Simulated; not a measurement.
C3H8AlLi: results and run times by method

C3H8AlLi has 13 atoms, and is taken here as neutral and with spin multiplicity 1. A run at the r²SCAN-D4/def2-SVP level (109 basis functions) needed 2.6 s, on 2 threads of an Arm Neoverse V2. Every run below took under ten seconds.

Neighbour distances include: Al–C 2.05 Å, Li–Al 2.45 Å, C–C 1.52 to 1.53 Å, Al–H 1.60 Å. Single points, computed with an electronic-structure code. Hardware for each run: 2 threads of an Arm Neoverse V2.

Method     Basis                     Energy (hartree)  Wall time  Notes
r²SCAN-D4  def2-SVP (109 functions)  −368.75726        2.6 s      no search from other starts
HF         STO-3G (37 functions)     −363.21224        0.16 s

No cost ratio is given, since the runs differ in settings.

The r²SCAN-D4/def2-SVP run was launched with:
    dft run input.yaml --threads 2 --pin off --max-ram 4350MiB --events-out events.jsonl --progress --plain --runs-dir runs

Times are wall-clock times, each measured once on a shared host, where other jobs can slow it. The times of the program are those of a development build of December 2026. Unless noted, its times include a search for a lower state from other starts. Results belong to these settings; their convergence is not shown here.
